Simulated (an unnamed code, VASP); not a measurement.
How long does HSE06 take for SrBrF?

The system is a slab of composition SrBrF. A run at the HSE06 level (3 atoms, 6×6×1 k mesh) finished in 2.6 min in the unnamed code, on 4 threads of an Arm Neoverse V2.

Cell: 3 atoms, edges of 3.962, 3.962 and 30.721 Å, angles of 90°, 90° and 120°. Single points with forces, stress and bands on a path, computed with the unnamed code. Settings: no spin polarisation. Each one ran with 4 threads of an Arm Neoverse V2.

Method  Basis        k mesh   Gap (eV)  Largest force (eV/Å)  Wall time  Notes
PBE     PAW, 420 eV  12×12×1  3.57      0.093                 7.4 s
r²SCAN  PAW, 500 eV  12×12×1  4.07      0.001                 15 s       also fields on a grid
HF      PAW, 420 eV  6×6×1    8.87      0.309                 3.4 min    also fields on a grid
HSE06   PAW, 420 eV  6×6×1    4.60      0.037                 2.6 min
PBE0    PAW, 420 eV  6×6×1    5.31      0.039                 2.6 min

No ratio to PBE is drawn for r²SCAN, HSE06 or PBE0, since the runs differ in settings.

The cell is the same as above. Single points with forces, stress and fields on a grid, run with VASP 6.6.1. Settings: no spin polarisation.

Method   Basis                       k mesh   Gap (eV)  Largest force (eV/Å)
PBE      PAW (Br, F, Sr_sv), 520 eV  12×12×1  3.58      0.117
r²SCAN   PAW (Br, F, Sr_sv), 580 eV  6×6×1    4.10      0.018
r²SCANh  PAW (Br, F, Sr_sv), 580 eV  6×6×1    4.72      0.029

The starting cell is the same as above. Relaxation of the atoms and part of the cell, run with the unnamed code. Further output: fields on a grid. Settings: plane waves to 420 eV with PAW; a 6×6×1 k mesh; no spin polarisation. HSE06 took 6.3 min on 4 threads of an Arm Neoverse V2. Result: gap 4.64 eV.

Another structure of this composition, at the start: 3 atoms, edges of 3.991, 3.991 and 30.721 Å, angles of 90°, 90° and 120°. Relaxations of the atoms and part of the cell, computed with the unnamed code. Settings: a 6×6×1 k mesh; no spin polarisation. Hardware for each run: 4 threads of an Arm Neoverse V2.

Method  Basis        Gap (eV)  Wall time
PBEsol  PAW, 420 eV  3.60      7.0 s
r²SCAN  PAW, 500 eV  4.07      24 s

No ratio is drawn from the two times, since the runs differ in settings.

The HSE06 (single point) run was launched with:
    dft run input.yaml --threads 4 --pin off --max-ram 5529MiB --backend cpu --events-out ev --progress --plain --runs-dir out

Each time is the wall time of a single run on a shared host, where other jobs can slow it. The times of the unnamed code are those of a development build of December 2026. Gaps lie between the cell's highest filled and lowest empty level on the k mesh. The results hold for the settings shown, and need not be converged.
